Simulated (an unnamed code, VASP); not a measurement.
# Timings for Ta8O19: PBEsol, HSE06 and more

The system is a supercell of composition Ta8O19. A run at the HSE06 level (27 atoms, 1×1×1 shifted k mesh) needed 7.9 s in the unnamed code, on one NVIDIA H100 GPU and 2 threads of an AMD EPYC 7R13 (Zen 3), building on an earlier run.

Cell: 27 atoms, edges of 12.505, 6.727 and 13.272 Å, angles of 68.6°, 30.1° and 81.3°, 18.07 Å³ per atom. Single points with forces, run with the unnamed code. Settings: a 1×1×1 shifted k mesh; no spin polarisation. Each run used one NVIDIA H100 GPU and 2 threads of an AMD EPYC 7R13 (Zen 3).

| Method | Basis | Gap (eV) | Largest force (eV/Å) | Wall time | Notes |
| --- | --- | --- | --- | --- | --- |
| PBEsol | PAW (an earlier set), 550 eV | 1.15 | 0.025 | 3.5 s |  |
| r²SCAN | PAW (an earlier set), 500 eV | 1.49 | 0.200 | 2.3 s |  |
| HSE06 | PAW (an earlier set), 420 eV | 2.17 | 0.405 | 7.9 s | started from an earlier run; also populations and analysis of states |

No ratio to PBEsol is drawn for r²SCAN or HSE06, since the runs differ in settings.

The cell is the same as above. Single points with forces and stress, computed with VASP 6.6.1. Settings: a 1×1×1 shifted k mesh; no spin polarisation; symmetry off.

| Method | Basis | Pressure (GPa) | Largest force (eV/Å) | Hardware | Notes |
| --- | --- | --- | --- | --- | --- |
| LDA | PAW (O, Ta_pv), 520 eV | −1.9 | 0.217 | 1 MPI rank, Intel Xeon (Emerald Rapids) | also fields on a grid |
| r²SCAN | PAW (O, Ta_pv), 580 eV | 1.4 | 0.294 | 1 MPI rank, AMD EPYC (Zen 5) |  |
| HSE06 | PAW (O, Ta_pv), 520 eV | −0.4 | 0.264 | 1 MPI rank, AMD EPYC (Zen 5) | PRECFOCK = Fast |

Each step of the HSE06 (VASP) run was launched with `mpirun -np 1 vasp_std > vasp.out`.

Times are wall-clock times, each measured once on a shared host, where other jobs can slow it. Other jobs may have used the GPU too. The times of the unnamed code are those of a development build of December 2026. Gaps lie between the cell's highest filled and lowest empty level on the k mesh. The 1×1×1 mesh is coarse, and a denser one would cost more. The results hold for the settings shown, and need not be converged.
